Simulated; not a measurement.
CH5FN2Si at 11 levels of theory: results, times and hardware

CH5FN2Si (SMILES C=N[SiH](N)F) has 10 atoms, and is taken here as neutral and with spin multiplicity 1. A run at the CCSD(T)/def2-TZVPP level (236 basis functions) needed 1.9 min, on 4 threads of an Arm Neoverse V1.

Neighbour distances include: Si–F 1.61 Å, Si–N 1.69 to 1.73 Å, C–N 1.26 Å, Si–H 1.48 Å. Single points, computed with an electronic-structure code. Hardware for each run: 4 threads of an Arm Neoverse V1.

Method      Basis                       Energy (hartree)  Correlation energy (hartree)  HOMO–LUMO gap (eV)  Dipole (D)  Wall time  Notes
LDA         def2-TZVPP (236 functions)  −537.10506        –                             3.44                –           1.1 s
BLYP-D4     def2-TZVPP (236 functions)  −540.12816        –                             3.63                –           1.8 s
B97M-V      def2-TZVPP (236 functions)  −540.04456        –                             4.33                –           7.0 s
r²SCAN-D4   def2-TZVPP (236 functions)  −540.02217        –                             4.09                1.22        3.9 s      also forces
HSE06-D4    def2-TZVPP (236 functions)  −539.76348        –                             5.35                –           2.6 s
PBE0-D4     def2-TZVPP (236 functions)  −539.78235        –                             6.15                –           2.2 s
r²SCANh-D4  def2-TZVPP (236 functions)  −540.00716        –                             5.05                –           4.1 s
PBE-QIDH    def2-TZVPP (236 functions)  −539.66204        –                             –                   –           4.4 s      9 frozen orbitals
MP2         def2-QZVPP (448 functions)  −539.31369        −1.01098                      –                   –           20 s       9 frozen orbitals
RPA@PBE     def2-TZVPP (236 functions)  −539.71149        −1.49005                      –                   –           4.8 s      9 frozen orbitals
CCSD(T)     def2-TZVPP (236 functions)  −539.28336        −1.00234                      –                   –           1.9 min    9 frozen orbitals

On like hardware and at like settings, PBE-QIDH/def2-TZVPP took about 4.2 times as long as LDA/def2-TZVPP, RPA@PBE/def2-TZVPP about 4.5 times and CCSD(T)/def2-TZVPP about 110 times. No ratio to LDA/def2-TZVPP is drawn for r²SCAN-D4/def2-TZVPP or MP2/def2-QZVPP, since the runs differ in settings.

The CCSD(T)/def2-TZVPP run was launched with:
    dft run in.yaml --threads 4 --pin off --events-out ev --progress --plain --max-ram 10444MiB

Each time is the wall time of a single run on a shared host, where other jobs can slow it. The times of the program are those of a development build of December 2026. Unless noted, its times include a search for a lower state from other starts. Results belong to these settings; their convergence is not shown here.
